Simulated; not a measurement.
The cost of calculations on Na2Cl3

Na2Cl3 has 5 atoms, and is taken here as neutral and with spin multiplicity 2. A run at the MP2/def2-TZVP level (175 basis functions) took 4.1 s, on 4 threads of an Arm Neoverse V1, building on an earlier run. Every run below took under a minute.

Neighbour distances: Na–Cl 2.52 to 2.73 Å, Na–Na 3.13 Å. Single points, run with an electronic-structure code. Settings: def2-TZVP (175 functions); unrestricted; no search from other starts; started from an earlier run. Each one ran with 4 threads of an Arm Neoverse V1.

Method      Energy (hartree)  Correlation energy (hartree)  Dipole (D)  Wall time  Notes
PBE-D4      −1704.62367       –                             0.92        4.3 s      also forces
revPBE-D4   −1705.08743       –                             –           4.0 s
r²SCAN-D4   −1705.27246       –                             –           9.0 s
HF          −1702.43268       –                             –           7.5 s
PBE0-D4     −1704.75999       –                             –           6.0 s
r²SCAN0-D4  −1705.24514       –                             –           11 s
MP2         −1703.34030       −0.90760                      –           4.1 s      17 frozen orbitals

No ratio to PBE-D4 is drawn for the higher levels, since the runs differ in settings.

The MP2 run was launched with:
    dft run in.yaml --threads 4 --pin off --events-out ev --progress --plain --max-ram 4787MiB

Each time is the wall time of a single run on a shared host, where other jobs can slow it. The program was a development build of December 2026, and later builds may differ in speed. The results hold for the settings shown, and need not be converged.
